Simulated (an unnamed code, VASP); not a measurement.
# LaAlS3: results and run times by method

The system is a crystal of composition LaAlS3. A relaxation of cell and atoms at the r²SCAN+rVV10 level (10 atoms, 4×4×4 k mesh) took 29 min in VASP, with 1 MPI rank on an Intel Xeon.

Starting cell: 10 atoms, space group Pm-3m, edges of 6.539 Å, angles of 60°, 19.77 Å³ per atom. Relaxation of cell and atoms, run with VASP 6.6.1. Settings: plane waves to 550 eV with PAW (Al, La, S); a 4×4×4 k mesh; no spin polarisation. r²SCAN+rVV10 took 29 min with 1 MPI rank on an Intel Xeon. Result: relaxed volume 20.07 Å³/atom, gap 0.30 eV.

The time of r²SCAN+rVV10 includes a first relaxation with PBE, which took 2.9 min.

Starting cell: 10 atoms, space group Fm-3m, edges of 7.106 Å, angles of 60°, 25.37 Å³ per atom. Relaxation of cell and atoms, computed with the unnamed code. Further output: fields on a grid. Settings: plane waves to 420 eV with PAW; a 4×4×4 k mesh; no spin polarisation; PBEsol. Result: relaxed volume 19.77 Å³/atom, no gap.

Each step of the r²SCAN+rVV10 run was launched with `mpirun -np 1 vasp_std > vasp.out`.

Times are wall-clock times, each measured once on a host shared with other jobs, which makes it rough. Gaps are read on the k mesh, which can miss the band edges. Results belong to these settings; their convergence is not shown here.
